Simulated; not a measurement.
# Timings for CH4FSi: r²SCAN and PBE0

CH4FSi (SMILES C[SiH+]F) has 7 atoms, and is taken here with a charge of +1 and with spin multiplicity 3, which need not be its ground state. A run at the PBE0/def2-TZVPD level (156 basis functions) needed 7.5 s, on 1 thread of an Arm Neoverse V1.

Neighbour distances: Si–F 1.58 Å, Si–C 1.80 Å, Si–H 1.47 Å, C–H 1.10 to 1.11 Å. Single point, run with an electronic-structure code. Settings: def2-TZVPD (156 functions); unrestricted. PBE0 took 7.5 s on 1 thread of an Arm Neoverse V1. Result: energy −429.19049 hartree.

Another geometry was used too. Neighbour distances: Si–F 1.58 Å, Si–C 1.86 Å, Si–H 1.44 Å, C–H 1.09 to 1.10 Å. Single point, computed with an electronic-structure code. Settings: def2-SVP (66 functions); unrestricted; no search from other starts. r²SCAN-D4 took 3.3 s on 1 thread of an Arm Neoverse V1. Result: energy −429.08900 hartree.

The PBE0/def2-TZVPD run was launched with `dft run input.yaml --threads 1 --pin off --max-ram 2610MiB --events-out events.jsonl --progress --plain --runs-dir runs`.

Times are wall-clock times, each measured once on a host shared with other jobs, which makes it rough. The program was a development build of December 2026, and later builds may differ in speed. Unless noted, its times include a search for a lower state from other starts. Results belong to these settings; their convergence is not shown here.
